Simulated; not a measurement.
The cost of calculations on Hf3Ti2N5

The system is a crystal of composition Hf3Ti2N5. A run at the r²SCAN level (10 atoms, 12×12×12 k mesh) finished in 91 s, on 4 threads of an Intel Xeon 6975P-C (Granite Rapids). Every run below took under five minutes.

Cell: 10 atoms, space group R-3m, edges of 12.857 Å, angles of 14.1°, 10.95 Å³ per atom. Single points with forces and stress, run with an electronic-structure code. Settings: no spin polarisation. Each run used 4 threads of an Intel Xeon 6975P-C (Granite Rapids).

Method  Basis        k mesh    Gap (eV)  Pressure (GPa)  Largest force (eV/Å)  Wall time  Notes
PBE     PAW, 420 eV  6×6×6     none      −0.1            0.128                 2.7 s
r²SCAN  PAW, 500 eV  12×12×12  none      −3.7            0.150                 91 s       also bands on a path, DOS, Bader charges, populations and fields on a grid

No ratio is drawn from the two times, since the runs differ in settings.

The r²SCAN run was launched with:
    dft run input.yaml --threads 4 --pin off --max-ram 8192MiB --backend cpu --events-out ev --progress --plain --runs-dir out

Times are wall-clock times, each measured once on a shared host, where other jobs can slow it. The times of the program are those of a development build of December 2026. The results hold for the settings shown, and need not be converged.
